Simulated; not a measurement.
# What B3LYP and HSE06 cost for B5

B5 has 5 atoms, and is taken here with a charge of +1 and with spin multiplicity 3, which need not be its ground state. A run at the HSE06-D4/def2-mTZVP level (95 basis functions) took 1.6 s, on 4 threads of an AMD EPYC 9R45 (Zen 5).

Neighbour distances at the start: B–B 1.56 to 1.57 Å. Geometry optimisation, run with an electronic-structure code. Settings: def2-SVP (70 functions); unrestricted; no search from other starts. B3LYP-D4 took 6.5 s on 4 threads of an AMD EPYC 9R45 (Zen 5). Result: energy −123.53769 hartree.

The geometry is the same as at the start above. Single point with forces, run with an electronic-structure code. Settings: def2-mTZVP (95 functions); restricted open-shell; no search from other starts. HSE06-D4 took 1.6 s on 4 threads of an AMD EPYC 9R45 (Zen 5). Result: energy −123.41516 hartree.

The HSE06-D4/def2-mTZVP run was launched with `dft run in.yaml --threads 4 --pin off --events-out ev --progress --plain --max-ram 3916MiB`.

Each time is the wall time of a single run on a shared host, where other jobs can slow it. The times of the program are those of a development build of December 2026. Results belong to these settings; their convergence is not shown here.
